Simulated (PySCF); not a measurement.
C4H9BrOSi at 2 levels of theory: results, times and hardware

C4H9BrOSi (SMILES BrC1COCC[SiH2]1) has 16 atoms, and is taken here as neutral and with spin multiplicity 1. An NMR calculation at the PBE0/pcSseg-1 level (195 basis functions) needed 63 s in PySCF, on 1 thread of an Arm Neoverse N1. Every run below took under five minutes.

Neighbour distances include: C–Br 1.95 Å, Si–C 1.89 to 1.90 Å, C–O 1.40 to 1.41 Å, C–C 1.53 Å. NMR calculations, run with PySCF 2.14.0 (with in-house routines). Settings: pcSseg-1 (195 functions); density fitting. Each one ran with 1 thread of an Arm Neoverse N1.

Method  Mean C shielding (ppm)  Mean H shielding (ppm)  HOMO–LUMO gap (eV)  Wall time  Notes
PBE0    135.9                   28.04                   7.40                63 s       continuum solvent, acetonitrile; also field gradients
WP04    121.4                   28.69                   6.37                58 s

No ratio is drawn from the two times, since the runs differ in settings.

Each time is the wall time of a single run on a host shared with other jobs, which makes it rough. The results hold for the settings shown, and need not be converged.
